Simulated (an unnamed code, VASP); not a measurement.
# What r²SCAN cost for LuLa3As4

The system is a crystal of composition LuLa3As4. A relaxation of cell and atoms at the r²SCAN+rVV10 level (8 atoms, 6×6×4 k mesh) needed 2.4 min in the unnamed code, on 4 threads of an Intel Xeon Platinum 8488C (Sapphire Rapids).

Starting cell: 8 atoms, space group C2/m, edges of 7.329, 7.329 and 7.323 Å, angles of 99.4°, 99.4° and 33.7°, 26.85 Å³ per atom. Relaxation of cell and atoms, run with the unnamed code. Settings: plane waves to 500 eV with PAW; a 6×6×4 k mesh; no spin polarisation. r²SCAN+rVV10 took 2.4 min on 4 threads of an Intel Xeon Platinum 8488C (Sapphire Rapids). Result: relaxed volume 27.67 Å³/atom, no gap.

The cell is the same as at the start above. Single point with forces and stress, run with VASP 6.6.1. Settings: plane waves to 600 eV with PAW (As, La, Lu); a 6×6×4 k mesh; no spin polarisation; PBEsol. Result: no gap, pressure 0.1 GPa, largest force 0.014 eV/Å.

The r²SCAN+rVV10 run was launched with `dft run input.yaml --threads 4 --pin off --max-ram 4608MiB --backend cpu --events-out ev --progress --plain --runs-dir out`.

Times are wall-clock times, each measured once on a shared host, where other jobs can slow it. The unnamed code was a development build of December 2026, and later builds may differ in speed. The results hold for the settings shown, and need not be converged.
